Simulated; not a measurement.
# Timings for C8H10: r²SCAN, CCSD(T) and more

C8H10 (SMILES C=CC=CC(=C)C=C) has 18 atoms, and is taken here as neutral and with spin multiplicity 1. A run at the CCSD(T)/def2-SVP level (162 basis functions) needed 1.7 min, on 2 threads of an Arm Neoverse V2. Every run below took under five minutes.

Neighbour distances: C–C 1.34 to 1.47 Å, C–H 1.09 to 1.10 Å. Single points, computed with an electronic-structure code. Each one ran with 2 threads of an Arm Neoverse V2.

| Method | Basis | Energy (hartree) | Correlation energy (hartree) | Wall time | Notes |
| --- | --- | --- | --- | --- | --- |
| MP2 | def2-TZVPP (388 functions) | −310.08605 | −1.28566 | 23 s | 8 frozen orbitals |
| CCSD(T) | def2-SVP (162 functions) | −309.64605 | −1.18437 | 1.7 min | 8 frozen orbitals |

No ratio is drawn from the two times, since the runs differ in settings.

Another geometry was used too. Neighbour distances: C–C 1.33 to 1.47 Å, C–H 1.08 Å. Single point, computed with an electronic-structure code. Settings: def2-SVP (162 functions); no search from other starts. r²SCAN-D4 took 3.9 s on 2 threads of an Arm Neoverse V2. Result: energy −310.36144 hartree, HOMO–LUMO gap 3.79 eV.

The CCSD(T)/def2-SVP run was launched with `dft run input.yaml --threads 2 --pin off --max-ram 5220MiB --events-out events.jsonl --progress --plain --runs-dir runs`.

Each time is the wall time of a single run on a shared host, where other jobs can slow it. The times of the program are those of a development build of December 2026. Unless noted, its times include a search for a lower state from other starts. The results hold for the settings shown, and need not be converged.
